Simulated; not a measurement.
# Timings for CH6BGaS: LDA, CCSD(T) and more

CH6BGaS (SMILES CS[BH][GaH2]) has 10 atoms, and is taken here as neutral and with spin multiplicity 1. A run at the CCSD(T)/def2-TZVPP level (236 basis functions) finished in 63 s, on 4 threads of an Intel Xeon at 2.6 GHz.

Neighbour distances include: Ga–B 2.07 Å, C–S 1.81 Å, B–S 1.75 Å, Ga–H 1.58 Å. Single points, run with an electronic-structure code. Each one ran with 4 threads of an Intel Xeon at 2.6 GHz.

| Method | Basis | Energy (hartree) | Correlation energy (hartree) | HOMO–LUMO gap (eV) | Dipole (D) | Wall time | Notes |
| --- | --- | --- | --- | --- | --- | --- | --- |
| LDA | def2-TZVPP (236 functions) | −2384.54283 | – | 3.49 | – | 1.2 s |  |
| revPBE-D4 | def2-TZVPP (236 functions) | −2389.42894 | – | 3.78 | – | 1.7 s |  |
| B97M-V | def2-TZVPP (236 functions) | −2389.18402 | – | 4.05 | – | 6.5 s |  |
| r²SCAN-D4 | def2-TZVPP (236 functions) | −2389.55647 | – | 4.18 | 1.44 | 3.7 s | also forces |
| HSE06-D4 | def2-TZVPP (236 functions) | −2389.14929 | – | 4.85 | – | 3.1 s |  |
| PBE0-D4 | def2-TZVPP (236 functions) | −2389.16258 | – | 5.61 | – | 2.5 s |  |
| r²SCAN0-D4 | def2-TZVPP (236 functions) | −2389.52173 | – | 5.90 | – | 3.8 s |  |
| PBE-QIDH | def2-TZVPP (236 functions) | −2388.72154 | – | – | – | 4.6 s | 16 frozen orbitals |
| MP2 | def2-QZVPP (453 functions) | −2387.87270 | −0.96865 | – | – | 18 s | 16 frozen orbitals |
| RPA@PBE | def2-TZVPP (236 functions) | −2387.95889 | −1.17450 | – | – | 3.5 s | 16 frozen orbitals |
| CCSD(T) | def2-TZVPP (236 functions) | −2387.61332 | −0.76392 | – | – | 63 s | 16 frozen orbitals |

At the same numerical settings on the same kind of machine, PBE-QIDH/def2-TZVPP took about 3.8 times as long as LDA/def2-TZVPP, RPA@PBE/def2-TZVPP about 2.9 times and CCSD(T)/def2-TZVPP about 53 times. No ratio to LDA/def2-TZVPP is drawn for r²SCAN-D4/def2-TZVPP or MP2/def2-QZVPP, since the runs differ in settings.

The CCSD(T)/def2-TZVPP run was launched with `dft run in.yaml --threads 4 --pin off --events-out ev --progress --plain --max-ram 10444MiB`.

Each time is the wall time of a single run on a host shared with other jobs, which makes it rough. The program was a development build of December 2026, and later builds may differ in speed. Unless noted, its times include a search for a lower state from other starts. The results hold for the settings shown, and need not be converged.
